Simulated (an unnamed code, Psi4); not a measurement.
# SiH2OCl at 7 levels of theory: results, times and hardware

SiH2OCl (SMILES [O-][SiH2]Cl) has 5 atoms, and is taken here with a charge of −1 and with spin multiplicity 1. A run at the CCSD(T)/def2-TZVPPD level (173 basis functions) took 15 s in the unnamed code, on 2 threads of an Arm Neoverse V1.

Neighbour distances: Si–Cl 2.17 Å, Si–O 1.55 Å, Si–H 1.51 Å. Single points, run with the unnamed code. Settings: def2-TZVPPD (173 functions). Each one ran with 2 threads of an Arm Neoverse V1.

| Method | Energy (hartree) | Correlation energy (hartree) | HOMO–LUMO gap (eV) | Wall time | Notes |
| --- | --- | --- | --- | --- | --- |
| PBE-D4 | −825.90447 | – | – | 1.8 s |  |
| r²SCAN-D4 | −826.22636 | – | – | 4.5 s |  |
| B3LYP-D4 | −826.36569 | – | – | 3.3 s |  |
| PBE0-D4 | −825.96394 | – | 5.86 | 2.8 s |  |
| ωB97M-V | −826.25244 | – | – | 9.0 s |  |
| CCSD(T) | −825.25875 | −0.62446 | – | 15 s | 11 frozen orbitals |

On like hardware and at like settings, r²SCAN-D4 took about 2.6 times as long as PBE-D4, ωB97M-V about 5.1 times and CCSD(T) about 8.5 times.

Another geometry was used too. Neighbour distances: Si–Cl 2.04 Å, Si–O 1.65 Å, Si–H 1.48 Å. Single points, computed with Psi4 1.11. Settings: aug-cc-pVDZ (95 functions). Each one ran with 1 thread of an Intel Xeon 6975P-C (Granite Rapids).

| Method | Energy (hartree) | HOMO–LUMO gap (eV) | Notes |
| --- | --- | --- | --- |
| ωB97M-V | −826.17958 | 7.35 |  |
| B2PLYP | −825.91889 | – | 11 frozen orbitals; density fitting for correlation |

The CCSD(T)/def2-TZVPPD run was launched with `dft run in.yaml --threads 2 --pin off --events-out ev --progress --plain --max-ram 4352MiB`.

Times are wall-clock times, each measured once on a host shared with other jobs, which makes it rough. The times of the unnamed code are those of a development build of December 2026. Unless noted, its times include a search for a lower state from other starts. Results belong to these settings; their convergence is not shown here.
